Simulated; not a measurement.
# The cost of calculations on C2H3GeN

C2H3GeN has 7 atoms, and is taken here as neutral and with spin multiplicity 3, which need not be its ground state. A run at the PBE0/def2-TZVPD level (192 basis functions) finished in 6.3 s, on 2 threads of an Arm Neoverse V2. Every run below took under ten seconds.

Neighbour distances: Ge–C 1.98 Å, C–N 1.16 Å, C–H 1.10 Å. Single point, run with an electronic-structure code. Settings: def2-TZVPD (192 functions); unrestricted. PBE0 took 6.3 s on 2 threads of an Arm Neoverse V2. Result: energy −2209.29766 hartree.

Another geometry was used too. Neighbour distances: Ge–C 1.99 to 2.02 Å, C–N 1.15 Å, C–H 1.09 Å. Single point, computed with an electronic-structure code. Settings: def2-SVP (89 functions); unrestricted; no search from other starts. r²SCAN-D4 took 2.2 s on 2 threads of an Arm Neoverse V2. Result: energy −2209.22207 hartree.

The PBE0/def2-TZVPD run was launched with `dft run input.yaml --threads 2 --pin off --max-ram 4350MiB --events-out events.jsonl --progress --plain --runs-dir runs`.

Times are wall-clock times, each measured once on a shared host, where other jobs can slow it. The times of the program are those of a development build of December 2026. Unless noted, its times include a search for a lower state from other starts. The results hold for the settings shown, and need not be converged.
